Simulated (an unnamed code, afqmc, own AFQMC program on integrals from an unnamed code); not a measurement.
What PBE and CCSD(T) cost for CH3F2STa

CH3F2STa has 8 atoms, and is taken here with a charge of +1 and with spin multiplicity 2. A run at the CCSD(T)/def2-TZVPP level (233 basis functions) needed 35 s in the unnamed code, on one NVIDIA H100 GPU and 1 thread of an AMD EPYC 7R13 (Zen 3).

Neighbour distances: Ta–S 2.15 Å, Ta–F 1.87 Å, Ta–C 2.12 Å, C–H 1.10 to 1.11 Å. The geometry need not be a minimum. Single points, computed with the unnamed code. Settings: unrestricted; core potential. Each run used one NVIDIA H100 GPU and 1 thread of an AMD EPYC 7R13 (Zen 3).

Method   Basis                       Energy (hartree)  Correlation energy (hartree)  Wall time  Notes
PBE      def2-TZVP (188 functions)   −694.40424        –                             8.5 s
r²SCAN   def2-TZVP (188 functions)   −694.68194        –                             8.5 s
B3LYP    def2-TZVP (188 functions)   −694.81531        –                             7.0 s
PBE0     def2-TZVP (188 functions)   −694.38205        –                             4.5 s
ωB97M-V  def2-TZVP (188 functions)   −694.58952        –                             10 s
B2PLYP   def2-TZVP (188 functions)   −694.32007        –                             8.0 s      12 frozen orbitals
MP2      def2-QZVPP (412 functions)  −693.50002        −1.06236                      12 s       12 frozen orbitals
CCSD(T)  def2-TZVPP (233 functions)  −693.46068        −1.04710                      35 s       12 frozen orbitals

No ratio to PBE/def2-TZVP is drawn for the higher levels, because of different settings or searches for a lower state.

The geometry is the same as above. Single point, computed with afqmc (an in-house AFQMC program). Settings: def2-SVP (107 functions); unrestricted; 31 correlated electrons; integrals made beforehand. AFQMC/CISD (phaseless, with the CISD trial state; statistical error 0.50 millihartree) result: energy −692.76745 hartree.

The CCSD(T)/def2-TZVPP run was launched with:
    dft run in.yaml --threads 1 --pin off --events-out ev --progress --plain --max-ram 24576MiB --backend cuda --devices 0, --max-vram 18GiB

Times are wall-clock times, each measured once on a shared host, where other jobs can slow it. Other jobs may have used the GPU too. The times of the unnamed code are those of a development build of December 2026. Unless noted, its times include a search for a lower state from other starts. Results belong to these settings; their convergence is not shown here.
